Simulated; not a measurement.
# Timings for GeAsH2: PBE, CCSDTQ and more

GeAsH2 has 4 atoms, and is taken here as neutral and with spin multiplicity 4, which need not be its ground state. A run at the CCSDTQ/cc-pVDZ level (64 basis functions) finished in 69 s, on one NVIDIA H100 GPU and 2 threads of an AMD EPYC 7R13 (Zen 3). Every run below took under five minutes.

Neighbour distances: Ge–As 2.54 Å, As–H 1.53 Å. Single points, run with an electronic-structure code.

| Method | Basis | Energy (hartree) | Correlation energy (hartree) | Wall time | Hardware | Notes |
| --- | --- | --- | --- | --- | --- | --- |
| PBE | cc-pVDZ (64 functions) | −4313.26558 | – | 2.1 s | 1 thread, AMD EPYC 7R13 (Zen 3) | unrestricted |
| r²SCAN | cc-pVDZ (64 functions) | −4313.89716 | – | 3.9 s | 1 thread, AMD EPYC 7R13 (Zen 3) | unrestricted |
| HF | cc-pVDZ (64 functions) | −4310.60566 | – | 2.4 s | 1 thread, AMD EPYC 7R13 (Zen 3) | unrestricted |
| B3LYP | cc-pVDZ (64 functions) | −4314.00797 | – | 3.0 s | 1 thread, AMD EPYC 7R13 (Zen 3) | unrestricted |
| PBE0 | cc-pVDZ (64 functions) | −4313.38629 | – | 3.0 s | 1 thread, AMD EPYC 7R13 (Zen 3) | unrestricted |
| ωB97M-V | cc-pVDZ (64 functions) | −4313.67084 | – | 11 s | 1 thread, AMD EPYC 7R13 (Zen 3) | unrestricted |
| PBE-QIDH | cc-pVDZ (64 functions) | −4312.61472 | – | 3.4 s | 1 thread, AMD EPYC 7R13 (Zen 3) | 28 frozen orbitals; unrestricted |
| RPA@PBE | cc-pVDZ (64 functions) | −4310.88560 | −0.31401 | 2.4 s | 1 thread, AMD EPYC 7R13 (Zen 3) | 28 frozen orbitals; unrestricted |
| CCSD(T) | cc-pVDZ (64 functions) | −4310.80107 | −0.19541 | 7.0 s | 1 thread, AMD EPYC 7R13 (Zen 3) | 28 frozen orbitals; unrestricted |
| CCSD(T) | cc-pVTZ (114 functions) | −4310.98978 | −0.23959 | 20 s | 1 × NVIDIA H100 + 2 threads, AMD EPYC 7R13 (Zen 3) | 28 frozen orbitals; unrestricted; also forces |
| CCSDT(Q) | cc-pVDZ (64 functions) | −4310.80251 | −0.19685 | 22 s | 1 thread, AMD EPYC 7R13 (Zen 3) | 28 frozen orbitals; unrestricted |
| CCSDTQ | cc-pVDZ (64 functions) | −4310.80201 | −0.20305 | 69 s | 1 × NVIDIA H100 + 2 threads, AMD EPYC 7R13 (Zen 3) | 28 frozen orbitals; restricted open-shell |

No ratio to PBE/cc-pVDZ is drawn for the higher levels, because of different hardware or settings or searches for a lower state. CCSDT(Q)/cc-pVDZ lies 1.44 millihartree below CCSD(T)/cc-pVDZ.

The CCSDTQ/cc-pVDZ run was launched with `dft run in.yaml --threads 2 --pin off --events-out ev --progress --plain --max-ram 15360MiB --backend cuda --devices 0, --max-vram 18GiB`.

Each time is the wall time of a single run on a shared host, where other jobs can slow it. Other jobs may have used the GPU too. The program was a development build of December 2026, and later builds may differ in speed. Unless noted, its times include a search for a lower state from other starts. Results belong to these settings; their convergence is not shown here.
